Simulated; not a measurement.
# How long does B3LYP take for C6H10?

C6H10 (SMILES C=CCCC=C) has 16 atoms, and is taken here as neutral and with spin multiplicity 3, which need not be its ground state. A run at the B3LYP/6-31G* level (110 basis functions) took 21 s, on 1 thread of an Intel Xeon Platinum 8259CL (Cascade Lake). Every run below took under a minute.

Neighbour distances: C–C 1.33 to 1.53 Å, C–H 1.08 to 1.10 Å. Single points, run with an electronic-structure code. Settings: unrestricted. Hardware for each run: 1 thread of an Intel Xeon Platinum 8259CL (Cascade Lake).
- HF (3-21G, 74 functions): 12 s; energy −231.55791 hartree
- B3LYP (6-31G*, 110 functions): 21 s; energy −234.44398 hartree

No cost ratio is given, since the runs differ in settings.

The B3LYP/6-31G* run was launched with `dft run in.yaml --threads 1 --pin off --max-ram 3480MiB --events-out events.jsonl --progress --plain --runs-dir runs`.

Each time is the wall time of a single run on a host shared with other jobs, which makes it rough. The times of the program are those of a development build of December 2026. Unless noted, its times include a search for a lower state from other starts. The results hold for the settings shown, and need not be converged.
